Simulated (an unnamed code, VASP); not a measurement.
# What r²SCAN cost for Ba4NbIr3O12

The system is a crystal of composition Ba4NbIr3O12. A relaxation at fixed volume at the r²SCAN level (20 atoms, 6×6×6 k mesh) took 1.7 min in the unnamed code, on 8 threads of an AMD EPYC 9R45 (Zen 5).

Starting cell: 20 atoms, space group R-3m, edges of 10.206 Å, angles of 33.1°, 14.09 Å³ per atom. Relaxation at fixed volume, run with the unnamed code. Further output: populations. Settings: plane waves to 500 eV with PAW; a 6×6×6 k mesh; spin-polarised. r²SCAN took 1.7 min on 8 threads of an AMD EPYC 9R45 (Zen 5). Result: gap 0.25 eV.

Another cell: 20 atoms, space group R-3m, edges of 10.198 Å, angles of 33.2°, 14.12 Å³ per atom. Single point with forces, stress and populations, run with VASP 6.6.1. Settings: plane waves to 600 eV with PAW (Ba_sv, Ir, Nb_sv, O); a 3×3×3 k mesh; spin-polarised; PBE+U (U = 2 eV on Ir). Result: gap 0.27 eV, pressure 0.9 GPa, largest force 0.077 eV/Å.

The r²SCAN run was launched with `dft run input.yaml --threads 8 --pin off --max-ram 22528MiB --backend cpu --events-out ev --progress --plain --runs-dir out`.

Each time is the wall time of a single run on a host shared with other jobs, which makes it rough. The times of the unnamed code are those of a development build of December 2026. With spin, its times can include a search for a lower state. Gaps are read on the k mesh, which can miss the band edges. Some runs may not have reached the lowest state. The results hold for the settings shown, and need not be converged.
